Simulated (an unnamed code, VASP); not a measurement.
# Ga3AlAs4: results and run times by method

The system is a crystal of composition Ga3AlAs4. A run at the HSE06 level (16 atoms, 2×2×2 k mesh) finished in 97 min in VASP, on one NVIDIA H100 GPU and 1 MPI rank on an AMD EPYC 7R13 (Zen 3).

Cell: 16 atoms, space group Amm2, edges of 8.017, 8.016 and 8.016 Å, angles of 60°, 22.77 Å³ per atom. Single points with bands on a path, run with VASP 6.6.1. Settings: plane waves to 520 eV with PAW (Al, As, Ga_d).
- PBEsol+SOC (4×4×4 mesh; noncollinear spin; also forces, stress and populations): 21 min with 4 MPI ranks on an AMD EPYC 9R45 (Zen 5); pressure 0.0 GPa, largest force 0.004 eV/Å
- TB-mBJ (6×6×6 mesh; no spin polarisation): 27 min with 4 MPI ranks on an AMD EPYC 9R45 (Zen 5); gap 1.67 eV
- HSE06 (2×2×2 mesh; PRECFOCK = Fast; no spin polarisation; also forces and stress): 97 min on one NVIDIA H100 GPU and 1 MPI rank on an AMD EPYC 7R13 (Zen 3); gap 1.63 eV, pressure 0.7 GPa, largest force 0.087 eV/Å

No ratio to PBEsol+SOC is drawn for TB-mBJ or HSE06, since the runs differ in hardware or settings. The times of TB-mBJ and HSE06 include a first step with PBE, which took 5.9 min and 69 s.

Starting cell: 8 atoms, space group Amm2, edges of 4.063, 7.026 and 7.026 Å, angles of 70.6°, 90° and 90°, 23.65 Å³ per atom. Relaxation of cell and atoms, computed with the unnamed code. Settings: plane waves to 500 eV with PAW; a 6×4×4 k mesh; no spin polarisation; r²SCAN. Result: relaxed volume 22.79 Å³/atom, gap 1.18 eV.

Each step of the HSE06 run was launched with `mpirun -np 1 vasp_std > vasp.out`.

Times are wall-clock times, each measured once on a shared host, where other jobs can slow it. Other jobs may have used the GPU too. Gaps are read on the k mesh, which can miss the band edges. Results belong to these settings; their convergence is not shown here.
